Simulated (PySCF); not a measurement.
# Timings for PbH3O3: PBE, TPSSh and more

PbH3O3 has 7 atoms, and is taken here with a charge of +1 and with spin multiplicity 1. A run at the TPSSh level (83 basis functions) took 5.2 s in PySCF, on 2 threads of an Arm Neoverse V1, building on an earlier run.

Neighbour distances: Pb–O 2.05 Å, O–H 0.98 Å. Single points with forces, run with PySCF 2.14.0. Settings: Pb def2-SVP with ECP60, O def2-SVP, H def2-SVP (83 functions); density fitting; started from an earlier run. Each run used 2 threads of an Arm Neoverse V1.

| Method | Energy (hartree) | HOMO–LUMO gap (eV) | Wall time |
| --- | --- | --- | --- |
| PBE | −419.63150 | 2.20 | 3.7 s |
| HF | −417.61267 | 12.55 | 1.4 s |
| TPSSh | −419.76082 | 3.46 | 5.2 s |
| ωB97X | −419.78390 | 9.40 | 4.2 s |

No ratio to PBE is drawn for TPSSh or ωB97X, because of a start from an earlier run.

The TPSSh run was launched with `OMP_NUM_THREADS=2 python run.py`.

Times are wall-clock times, each measured once on a host shared with other jobs, which makes it rough. Results belong to these settings; their convergence is not shown here.
